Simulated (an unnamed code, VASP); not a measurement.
# How long does G₀W₀+BSE@PBE take for CdS?

The system is a crystal of composition CdS. A run at the G₀W₀+BSE@PBE level (2 atoms, 6×6×6 k mesh) took 8.3 min in VASP, with 4 MPI ranks on an Intel Xeon 6975P-C (Granite Rapids).

Cell: 2 atoms, space group F-43m, edges of 4.125 Å, angles of 60°, 24.81 Å³ per atom. Single points, run with VASP 6.6.1. Settings: no spin polarisation.

| Method | Basis | k mesh | Gap (eV) | Lowest direct exciton (eV) | Pressure (GPa) | Wall time | Hardware | Notes |
| --- | --- | --- | --- | --- | --- | --- | --- | --- |
| PBE | PAW (Cd, S), 520 eV | 5×5×5 | 1.15 | – | 3.2 | 9.0 s | 1 MPI rank, Intel Xeon Platinum 8259CL (Cascade Lake) |  |
| revPBE | PAW (Cd, S), 520 eV | 5×5×5 | 1.28 | – | 4.9 | 8.8 s | 1 MPI rank, Intel Xeon Platinum 8259CL (Cascade Lake) |  |
| r²SCAN | PAW (Cd, S), 520 eV | 5×5×5 | 1.59 | – | 1.8 | 28 s | 1 MPI rank, Intel Xeon Platinum 8259CL (Cascade Lake) |  |
| HF | PAW (Cd, S), 520 eV | 4×4×4 | 8.64 | – | 7.0 | 6.7 min | 1 MPI rank, Intel Xeon Platinum 8259CL (Cascade Lake) |  |
| B3LYP | PAW (Cd, S), 520 eV | 4×4×4 | 2.51 | – | 4.8 | 4.9 min | 1 MPI rank, Intel Xeon Platinum 8488C (Sapphire Rapids) |  |
| HSE06 | PAW (Cd, S), 520 eV | 5×5×5 | 2.17 | – | 2.1 | 29 min | 1 MPI rank, Intel Xeon Platinum 8259CL (Cascade Lake) |  |
| HSE06 | PAW (Cd, S), 520 eV | 6×6×6 | 2.17 | – | 2.0 | 82 min | 1 MPI rank, Intel Xeon Platinum 8259CL (Cascade Lake) |  |
| PBE0 | PAW (Cd, S), 520 eV | 5×5×5 | 2.86 | – | 1.8 | 29 min | 1 MPI rank, AMD EPYC 7R13 (Zen 3) |  |
| G₀W₀@PBE | PAW (Cd_GW, S_GW), 520 eV | 5×5×5 | 2.02 | – | – | 33 min | 1 MPI rank, Intel Xeon 6975P-C (Granite Rapids) | 306 bands; screening to 260 eV; PRECFOCK = Fast |
| QSGW₀@PBE | PAW (Cd_GW, S_GW), 300 eV | 4×4×4 | 2.18 | – | – | 8.0 min | 4 MPI ranks, Intel Xeon Platinum 8488C (Sapphire Rapids) | 236 bands; screening to 160 eV; 4 iterations; PRECFOCK = Fast |
| evGW₀@RPBE | PAW (Cd_GW, S_GW), 300 eV | 4×4×4 | 2.22 | – | – | 4.5 min | 4 MPI ranks, Intel Xeon Platinum 8259CL (Cascade Lake) | 236 bands; screening to 160 eV; 4 iterations; PRECFOCK = Fast |
| G₀W₀+BSE@PBE | PAW (Cd_GW, S_GW), 260 eV | 6×6×6 | 1.98 | 1.71 | – | 8.3 min | 4 MPI ranks, Intel Xeon 6975P-C (Granite Rapids) | 109 bands; screening to 160 eV; BSE over 6 filled and 8 empty bands; PRECFOCK = Fast in GW |

No ratio to PBE is drawn for the higher levels, because of different hardware or settings or possibly different loads on the hosts. From PBE to HSE06 (5×5×5 mesh) the gap goes from 1.15 to 2.17 eV. The 2.02 eV of G₀W₀@PBE is a quasiparticle gap; its starting point has 1.14 eV. The exciton of G₀W₀+BSE@PBE is to be compared with that run's direct quasiparticle gap of 1.98 eV. The times of r²SCAN, HF, B3LYP, HSE06 (5×5×5 mesh), HSE06 (6×6×6 mesh) and PBE0 include a first step with PBE, which took 6.6 s, 5.7 s, 5.9 s, 14 s, 19 s and 15 s. Of the 8.3 min for G₀W₀+BSE@PBE, the GW step itself took 2.4 min and the BSE step took 5.8 min. A busy host probably lengthened the run of B3LYP.

The starting cell is the same as above. Relaxations of cell and atoms, run with the unnamed code. Settings: no spin polarisation.

| Method | Basis | k mesh | Relaxed volume (Å³/atom) | Gap (eV) |
| --- | --- | --- | --- | --- |
| PBE-D4 | PAW, 420 eV | 8×8×8 | 25.05 | 1.12 |
| r²SCAN | PAW, 500 eV | 12×12×12 | 25.39 | 1.54 |
| HF | PAW, 420 eV | 4×4×4 | 27.53 | 8.18 |
| B3LYP | PAW, 420 eV | 4×4×4 | 26.64 | 2.24 |

No ratio to PBE-D4 is drawn for r²SCAN or B3LYP, since the runs differ in hardware and settings.

Another cell: 2 atoms, space group F-43m, edges of 4.157 Å, angles of 60°, 25.39 Å³ per atom. Single points, computed with the unnamed code.

| Method | Basis | k mesh | Gap (eV) | Pressure (GPa) | Notes |
| --- | --- | --- | --- | --- | --- |
| PBE | PAW, 420 eV | 6×6×6 | 1.09 | 1.4 | no spin polarisation; also forces and stress |
| r²SCAN+SOC | fully relativistic PAW, 500 eV | 8×8×8 | 1.53 | −0.1 | noncollinear spin; also forces, stress, bands on a path and fields on a grid |
| PBE0 | PAW, 420 eV | 6×6×6 | 2.75 | 0.1 | no spin polarisation; also forces, stress and bands on a path |
| G₀W₀@PBE | PAW, 420 eV | 6×6×6 | 1.94 | – | 376 empty bands; screening to 220 eV; plasmon pole; no spin polarisation |

No ratio to PBE is drawn for r²SCAN+SOC, PBE0 or G₀W₀@PBE, since the runs differ in hardware and settings. From PBE to PBE0 the gap goes from 1.09 to 2.75 eV. The 1.94 eV of G₀W₀@PBE is a quasiparticle gap; its starting point has 1.09 eV.

Each step of the G₀W₀+BSE@PBE run was launched with `mpirun -np 4 vasp_std > vasp.out`.

Times are wall-clock times, each measured once on a shared host, where other jobs can slow it. The unnamed code was a development build of December 2026. Gaps are read on the k mesh, which can miss the band edges. The results hold for the settings shown, and need not be converged.
